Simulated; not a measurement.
# The cost of calculations on Ti3H2O7

The system is a periodic cell of composition Ti3H2O7. A relaxation of cell and atoms at the r²SCAN level (24 atoms, 6×6×4 k mesh) took 4.0 min, on 8 threads of a virtual AMD Turin (Zen 5).

Starting cell: 24 atoms, space group Cm, edges of 8.227, 8.227 and 9.213 Å, angles of 101.3°, 101.3° and 26.3°, 11.29 Å³ per atom. Relaxations of cell and atoms, computed with an electronic-structure code. Settings: a 6×6×4 k mesh; no spin polarisation. Each one ran with 8 threads of a virtual AMD Turin (Zen 5).
- PBE (plane waves to 420 eV with PAW): 5.9 min; relaxed volume 11.58 Å³/atom, gap 2.93 eV
- PBEsol (plane waves to 420 eV with PAW): 7.6 min; relaxed volume 11.10 Å³/atom, gap 2.98 eV
- r²SCAN (plane waves to 500 eV with PAW; also fields on a grid): 4.0 min; relaxed volume 11.30 Å³/atom, gap 3.38 eV

No ratio to PBE is drawn for r²SCAN, since the runs differ in settings.

The r²SCAN run was launched with `dft run input.yaml --threads 8 --pin off --max-ram 22528MiB --backend cpu --events-out ev --progress --plain --runs-dir out`.

Each time is the wall time of a single run on a host shared with other jobs, which makes it rough. The times of the program are those of a development build of December 2026. Gaps are read on the k mesh, which can miss the band edges. The results hold for the settings shown, and need not be converged.
